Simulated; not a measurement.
# What PBE and PBE0 cost for Al4Te5

Al4Te5 has 9 atoms, and is taken here as neutral and with spin multiplicity 1. A run at the PBE0-D4/def2-TZVP level (398 basis functions) took 47 s, on 4 threads of an Arm Neoverse V2, building on an earlier run. Every run below took under a minute.

Neighbour distances: Al–Te 2.47 to 2.66 Å, Al–Al 2.69 to 2.93 Å. Single points, run with an electronic-structure code. Settings: def2-TZVP (398 functions); no search from other starts; core potential; started from an earlier run. Hardware for each run: 4 threads of an Arm Neoverse V2.
- PBE-D4 (also forces): 15 s; energy −2309.76474 hartree, HOMO–LUMO gap 1.66 eV, dipole 1.53 D
- r²SCAN-D4: 30 s; energy −2310.73401 hartree, HOMO–LUMO gap 1.95 eV
- PBE0-D4: 47 s; energy −2309.93902 hartree, HOMO–LUMO gap 3.13 eV

No ratio to PBE-D4 is drawn for r²SCAN-D4 or PBE0-D4, since the runs differ in settings.

The PBE0-D4 run was launched with `dft run in.yaml --threads 4 --pin off --events-out ev --progress --plain --max-ram 6963MiB`.

Times are wall-clock times, each measured once on a shared host, where other jobs can slow it. The times of the program are those of a development build of December 2026. The results hold for the settings shown, and need not be converged.
